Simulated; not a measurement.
# How long does BHLYP take for WH2OClF5?

WH2OClF5 has 10 atoms, and is taken here as neutral and with spin multiplicity 1. A geometry optimisation at the BHLYP/def2-SVP level (144 basis functions) finished in 2.1 min, on 4 threads of an Arm Neoverse V2.

Neighbour distances at the start include: W–Cl 2.31 Å, W–F 1.83 to 1.85 Å, W–O 1.90 Å, F–H 0.92 Å. No bond of normal length joins WHOClF4 and HF, which come within 2.21 Å. Geometry optimisation, computed with an electronic-structure code. Settings: def2-SVP (144 functions); core potential. BHLYP took 2.1 min on 4 threads of an Arm Neoverse V2. Result: energy −1102.19997 hartree, dipole 3.21 D.

Neighbour distances at the start include: W–Cl 2.29 Å, W–F 1.86 to 1.89 Å, W–O 1.92 Å, F–H 0.93 Å. No bond of normal length joins WHOClF4 and HF, which come within 2.20 Å. Geometry optimisation, computed with an electronic-structure code. Settings: def2-SVP (144 functions); core potential. PBE took 39 s on 4 threads of an Arm Neoverse V1. Result: energy −1101.93256 hartree, dipole 3.03 D.

The BHLYP run was launched with `dft run input.yaml --threads 4 --pin off --max-ram 5120MiB --backend cpu --events-out ev --progress --plain --runs-dir out`.

Each time is the wall time of a single run on a shared host, where other jobs can slow it. The times of the program are those of a development build of December 2026. Unless noted, its times include a search for a lower state from other starts. The results hold for the settings shown, and need not be converged.
